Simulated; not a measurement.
# What PBE and HSE06 cost for Si15C15S

The system is a supercell of composition Si15C15S with a charge of +2 per cell. A run at the HSE06 level (31 atoms, 1×1×1 shifted k mesh) finished in 5.0 s, on one NVIDIA H100 GPU and 2 threads of an AMD EPYC 7R13 (Zen 3), building on an earlier run. Every run below took under ten seconds.

Cell: 31 atoms, edges of 7.586 Å, angles of 109.5°, 10.84 Å³ per atom. Single points with forces, computed with an electronic-structure code. Settings: a 1×1×1 shifted k mesh; no spin polarisation. Each run used one NVIDIA H100 GPU and 2 threads of an AMD EPYC 7R13 (Zen 3).
- LDA (plane waves to 420 eV with PAW (an earlier set)): 2.5 s; gap 0.51 eV, largest force 0.142 eV/Å
- PBE (plane waves to 550 eV with PAW (an earlier set)): 2.6 s; gap 0.53 eV, largest force 0.018 eV/Å
- r²SCAN (plane waves to 500 eV with PAW (an earlier set)): 1.9 s; gap 0.60 eV, largest force 0.313 eV/Å
- HSE06 (plane waves to 420 eV with PAW (an earlier set); started from an earlier run; also populations and analysis of states): 5.0 s; largest force 0.337 eV/Å

No ratio to PBE is drawn for r²SCAN or HSE06, since the runs differ in settings. At one k point in this cell, the results of HSE06 may be off.

Times are wall-clock times, each measured once on a shared host, where other jobs can slow it. Other jobs may have used the GPU too. The program was a development build of December 2026, and later builds may differ in speed. Gaps lie between the cell's highest filled and lowest empty level on the k mesh. The 1×1×1 mesh is coarse, and a denser one would cost more. The results hold for the settings shown, and need not be converged.
